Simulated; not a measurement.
# How long does r²SCAN take for CaIn63P63?

The system is a supercell of composition CaIn63P63 with a charge of +1 per cell. A run at the r²SCAN level (127 atoms, 2×2×2 shifted k mesh) took 62 s, on one NVIDIA H100 GPU and 4 threads of an AMD EPYC 7R13 (Zen 3).

Cell: 127 atoms, edges of 16.711 Å, angles of 60°, 25.98 Å³ per atom. Single points with forces, run with an electronic-structure code. Settings: spin-polarised; total moment held. Each run used one NVIDIA H100 GPU and 4 threads of an AMD EPYC 7R13 (Zen 3).

| Method | Basis | k mesh | Gap (eV) | Largest force (eV/Å) | Net moment (μB) | Wall time | Notes |
| --- | --- | --- | --- | --- | --- | --- | --- |
| PBE | PAW (an earlier set), 420 eV | 1×1×1 | 0.01 | 0.088 | 1.00 | 7.1 s | started from an earlier run |
| r²SCAN | PAW (an earlier set), 500 eV | 2×2×2 shifted | none | 0.176 | 1.00 | 62 s |  |

No ratio is drawn from the two times, since the runs differ in settings.

Each time is the wall time of a single run on a host shared with other jobs, which makes it rough. Other jobs may have used the GPU too. The times of the program are those of a development build of December 2026. With spin, its times can include a search for a lower state. Gaps lie between the cell's highest filled and lowest empty level on the k mesh. The results hold for the settings shown, and need not be converged.
